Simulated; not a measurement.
# AlGeSiNH: results and run times by method

AlGeSiNH (SMILES [SiH][Al][N][Ge]) has 5 atoms, and is taken here as neutral and with spin multiplicity 2. A run at the r²SCAN-D4/def2-SVP level (87 basis functions) finished in 8.4 s, on 1 thread of an AMD EPYC 7R43 (Zen 3). Every run below took under ten seconds.

Neighbour distances: Ge–N 1.68 Å, Al–Si 2.33 Å, Al–N 1.81 Å, Si–H 1.56 Å. Single points, computed with an electronic-structure code. Settings: unrestricted. Hardware for each run: 1 thread of an AMD EPYC 7R43 (Zen 3).

| Method | Basis | Energy (hartree) | Wall time | Notes |
| --- | --- | --- | --- | --- |
| r²SCAN-D4 | def2-SVP (87 functions) | −2663.67487 | 8.4 s | no search from other starts |
| HF | STO-3G (42 functions) | −2630.57751 | 6.0 s |  |

No ratio is drawn from the two times, since the runs differ in settings. ⟨S²⟩ of the unrestricted determinant reaches 1.29, against 0.75 for a pure spin state.

The r²SCAN-D4/def2-SVP run was launched with `dft run input.yaml --threads 1 --pin off --max-ram 2610MiB --events-out events.jsonl --progress --plain --runs-dir runs`.

Times are wall-clock times, each measured once on a host shared with other jobs, which makes it rough. The times of the program are those of a development build of December 2026. Unless noted, its times include a search for a lower state from other starts. The results hold for the settings shown, and need not be converged.
